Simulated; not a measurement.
# SeOCl2: results and run times by method

SeOCl2 has 4 atoms, and is taken here with a charge of −1 and with spin multiplicity 2. A run at the PBE0-D4/def2-TZVPD level (189 basis functions) took 16 s, on 4 threads of an Intel Xeon at 2.5 GHz, building on an earlier run. Every run below took under a minute.

Neighbour distances: Se–Cl 2.26 Å, Se–O 1.60 Å. Single points, run with an electronic-structure code. Settings: def2-TZVPD (189 functions); unrestricted; no search from other starts; started from an earlier run. Each run used 4 threads of an Intel Xeon at 2.5 GHz.
- PBE-D4: 8.0 s; energy −3396.49328 hartree
- r²SCAN-D4: 14 s; energy −3397.17937 hartree
- PBE0-D4: 16 s; energy −3396.61842 hartree

No ratio to PBE-D4 is drawn for r²SCAN-D4 or PBE0-D4, because of a start from an earlier run. The highest filled level lies above zero in at least one run, where the extra charge is then held only by the finite basis.

The PBE0-D4 run was launched with `dft run in.yaml --threads 4 --pin off --events-out ev --progress --plain --max-ram 3916MiB`.

Times are wall-clock times, each measured once on a shared host, where other jobs can slow it. The times of the program are those of a development build of December 2026. The results hold for the settings shown, and need not be converged.
